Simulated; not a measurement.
# The cost of calculations on TiSiN4H12O4

TiSiN4H12O4 has 22 atoms, and is taken here as neutral and with spin multiplicity 1. A run at the CCSD(T)/def2-SVP level (203 basis functions) needed 4.9 s, on one NVIDIA H100 GPU and 4 threads of an AMD EPYC 7R13 (Zen 3). Every run below took under a minute.

Neighbour distances include: Ti–O 2.33 Å, Ti–N 1.87 to 1.97 Å, Si–O 1.62 to 1.71 Å, O–H 0.96 to 1.00 Å. Single points, computed with an electronic-structure code. Each one ran with one NVIDIA H100 GPU and 4 threads of an AMD EPYC 7R13 (Zen 3).

| Method | Basis | Energy (hartree) | Dipole (D) | Wall time | Notes |
| --- | --- | --- | --- | --- | --- |
| ωB97M-V | def2-TZVPP | −1666.44967 | 4.63 | 14 s | also forces |
| PBE-QIDH | def2-TZVPP | −1665.53944 | – | 16 s |  |
| MP2 | def2-TZVPP | −1664.57917 | – | 6.2 s |  |
| CCSD(T) | def2-SVP (203 functions) | −1663.25069 | – | 4.9 s |  |

No ratio to ωB97M-V/def2-TZVPP is drawn for PBE-QIDH/def2-TZVPP, MP2/def2-TZVPP or CCSD(T)/def2-SVP, since the runs differ in settings.

Times are wall-clock times, each measured once on a shared host, where other jobs can slow it. Other jobs may have used the GPU too. The program was a development build of December 2026, and later builds may differ in speed. Unless noted, its times include a search for a lower state from other starts. The results hold for the settings shown, and need not be converged.
